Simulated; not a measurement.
# What HF and r²SCAN cost for C5H5N3

C5H5N3 (SMILES Cc1cncn1C#N) has 13 atoms, and is taken here as neutral and with spin multiplicity 1. A run at the r²SCAN-D4/def2-SVP level (137 basis functions) took 3.0 s, on 2 threads of an Arm Neoverse V2. Every run below took under ten seconds.

Neighbour distances: C–N 1.14 to 1.39 Å, C–C 1.36 to 1.48 Å, C–H 1.07 to 1.09 Å. Single points, computed with an electronic-structure code. Each one ran with 2 threads of an Arm Neoverse V2.
- r²SCAN-D4 (def2-SVP, 137 functions; no search from other starts): 3.0 s; energy −357.29167 hartree, HOMO–LUMO gap 4.78 eV
- HF (STO-3G, 45 functions): 0.24 s; energy −351.10260 hartree

No cost ratio is given, since the runs differ in settings.

The r²SCAN-D4/def2-SVP run was launched with `dft run input.yaml --threads 2 --pin off --max-ram 5220MiB --events-out events.jsonl --progress --plain --runs-dir runs`.

Times are wall-clock times, each measured once on a host shared with other jobs, which makes it rough. The program was a development build of December 2026, and later builds may differ in speed. Unless noted, its times include a search for a lower state from other starts. The results hold for the settings shown, and need not be converged.
